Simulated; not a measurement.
# How long does LC-ωPBE take for InSiH4O2Cl?

InSiH4O2Cl has 9 atoms, and is taken here with a charge of +1 and with spin multiplicity 2. A run at the LC-ωPBE/def2-TZVPD level (261 basis functions) needed 41 s, on 4 threads of an Arm Neoverse N1. Every run below took under a minute.

Neighbour distances include: In–Cl 2.29 Å, In–O 1.96 to 1.97 Å, Si–O 1.63 Å, Si–H 1.49 to 1.50 Å. Single point, computed with an electronic-structure code. Settings: STO-3G (59 functions); unrestricted. PBE-QIDH (30 frozen orbitals) took 9.0 s on 4 threads of an Arm Neoverse N1. Result: energy −6575.51730 hartree.

Another geometry was used too. Neighbour distances include: In–Cl 2.22 Å, In–O 2.01 to 2.04 Å, Si–O 1.63 Å, Si–H 1.47 to 1.55 Å. The geometry need not be a minimum. Single point with forces, computed with an electronic-structure code. Settings: def2-TZVPD (261 functions); unrestricted; core potential. LC-ωPBE took 41 s on 4 threads of an Arm Neoverse N1. Result: energy −1092.21320 hartree.

The LC-ωPBE/def2-TZVPD run was launched with `dft run in.yaml --threads 4 --pin off --events-out ev --progress --plain --max-ram 10444MiB`.

Times are wall-clock times, each measured once on a host shared with other jobs, which makes it rough. The times of the program are those of a development build of December 2026. Unless noted, its times include a search for a lower state from other starts. The results hold for the settings shown, and need not be converged.
